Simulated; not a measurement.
# The cost of calculations on MgH2Se2O6

The system is a periodic cell of composition MgH2Se2O6. A run at the r²SCAN level (22 atoms, 5×4×3 k mesh) finished in 2.1 min, on 1 thread of an Arm Neoverse V2. Every run below took under five minutes.

Cell: 22 atoms, space group P2_1/c, edges of 5.689, 5.327 and 10.801 Å, angles of 90°, 120.9° and 90°, 12.76 Å³ per atom. Single points with forces, stress, populations and field gradients, computed with an electronic-structure code. Settings: a 5×4×3 k mesh; no spin polarisation. Hardware for each run: 1 thread of an Arm Neoverse V2.

| Method | Basis | Gap (eV) | Pressure (GPa) | Largest force (eV/Å) | Wall time | Notes |
| --- | --- | --- | --- | --- | --- | --- |
| PBE | PAW, 420 eV | 4.30 | −0.8 | 0.247 | 62 s |  |
| r²SCAN | PAW, 500 eV | 4.72 | −5.4 | 0.984 | 2.1 min | also fields on a grid |

No ratio is drawn from the two times, since the runs differ in settings.

The r²SCAN run was launched with `dft run input.yaml --threads 1 --pin off --max-ram 2560MiB --backend cpu --events-out ev --progress --plain --runs-dir out`.

Each time is the wall time of a single run on a shared host, where other jobs can slow it. The times of the program are those of a development build of December 2026. Gaps are read on the k mesh, which can miss the band edges. Results belong to these settings; their convergence is not shown here.
